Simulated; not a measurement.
# How long does PBE0 take for InSi2H7O3?

InSi2H7O3 has 13 atoms, and is taken here as neutral and with spin multiplicity 3, which need not be its ground state. A run at the PBE0/def2-SVPD level (205 basis functions) needed 32 s, on 2 threads of an Arm Neoverse V2.

Neighbour distances include: In–O 2.06 to 2.38 Å, Si–O 1.62 to 1.72 Å, In–H 1.71 to 1.72 Å, Si–H 1.48 to 1.49 Å. Single point, computed with an electronic-structure code. Settings: def2-SVPD (205 functions); unrestricted; core potential. PBE0 took 32 s on 2 threads of an Arm Neoverse V2. Result: energy −998.14175 hartree.

Another geometry was used too. Neighbour distances include: In–O 2.01 to 2.36 Å, Si–O 1.58 to 1.69 Å, In–H 1.69 Å, Si–H 1.46 Å. Single point, computed with an electronic-structure code. Settings: def2-SVP (139 functions); unrestricted; no search from other starts; core potential. r²SCAN-D4 took 14 s on 2 threads of an Arm Neoverse N1. Result: energy −998.51847 hartree.

The PBE0/def2-SVPD run was launched with `dft run input.yaml --threads 2 --pin off --max-ram 6090MiB --events-out events.jsonl --progress --plain --runs-dir runs`.

Times are wall-clock times, each measured once on a shared host, where other jobs can slow it. The program was a development build of December 2026, and later builds may differ in speed. Unless noted, its times include a search for a lower state from other starts. Results belong to these settings; their convergence is not shown here.
